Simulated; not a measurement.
# BSiPH at 11 levels of theory: results, times and hardware

BSiPH has 4 atoms, and is taken here as neutral and with spin multiplicity 4, which need not be its ground state. A run at the CCSDT(Q)/cc-pVTZ level (112 basis functions) needed 63 s, on one NVIDIA H100 GPU and 2 threads of an AMD EPYC 7R13 (Zen 3). Every run below took under five minutes.

Neighbour distances: Si–P 2.10 Å, B–Si 1.81 Å, B–H 1.18 Å. Single points, computed with an electronic-structure code. Settings: cc-pVTZ (112 functions); unrestricted.

| Method | Energy (hartree) | Correlation energy (hartree) | Dipole (D) | Wall time | Hardware | Notes |
| --- | --- | --- | --- | --- | --- | --- |
| BLYP | −656.14260 | – | – | 7.0 s | 1 × NVIDIA H100 + 2 threads, AMD EPYC 7R13 (Zen 3) |  |
| PBE | −655.80738 | – | – | 4.9 s | 1 × NVIDIA H100 + 2 threads, AMD EPYC 7R13 (Zen 3) |  |
| r²SCAN | −656.08707 | – | 0.41 | 4.7 s | 1 × NVIDIA H100 + 2 threads, AMD EPYC 7R13 (Zen 3) | also forces |
| HF | −654.82547 | – | – | 3.5 s | 1 thread, AMD EPYC 7R13 (Zen 3) |  |
| B3LYP | −656.18986 | – | – | 3.9 s | 1 × NVIDIA H100 + 2 threads, AMD EPYC 7R13 (Zen 3) |  |
| PBE0 | −655.86476 | – | 0.50 | 6.5 s | 1 × NVIDIA H100 + 2 threads, AMD EPYC 7R13 (Zen 3) | also forces |
| ωB97M-V | −656.09047 | – | 0.56 | 3.9 s | 1 × NVIDIA H100 + 2 threads, AMD EPYC 7R13 (Zen 3) | also forces |
| B2PLYP | −655.87634 | – | – | 5.5 s | 1 × NVIDIA H100 + 2 threads, AMD EPYC 7R13 (Zen 3) | 11 frozen orbitals |
| RPA@PBE | −655.34954 | −0.55954 | – | 6.0 s | 1 × NVIDIA H100 + 2 threads, AMD EPYC 7R13 (Zen 3) | 11 frozen orbitals |
| CCSD(T) | −655.16758 | −0.34209 | – | 12 s | 1 × NVIDIA H100 + 2 threads, AMD EPYC 7R13 (Zen 3) | 11 frozen orbitals; also forces |
| CCSDT(Q) | −655.17190 | −0.34641 | – | 63 s | 1 × NVIDIA H100 + 2 threads, AMD EPYC 7R13 (Zen 3) | 11 frozen orbitals |

No ratio to PBE is drawn for the higher levels, because of different settings or searches for a lower state. ⟨S²⟩ of the unrestricted determinant reaches 3.90, against 3.75 for a pure spin state. CCSDT(Q) lies 4.32 millihartree below CCSD(T).

The CCSDT(Q) run was launched with `dft run in.yaml --threads 2 --pin off --events-out ev --progress --plain --max-ram 24576MiB --backend cuda --devices 0, --max-vram 18GiB`.

Each time is the wall time of a single run on a shared host, where other jobs can slow it. Other jobs may have used the GPU too. The program was a development build of December 2026, and later builds may differ in speed. Unless noted, its times include a search for a lower state from other starts. Results belong to these settings; their convergence is not shown here.
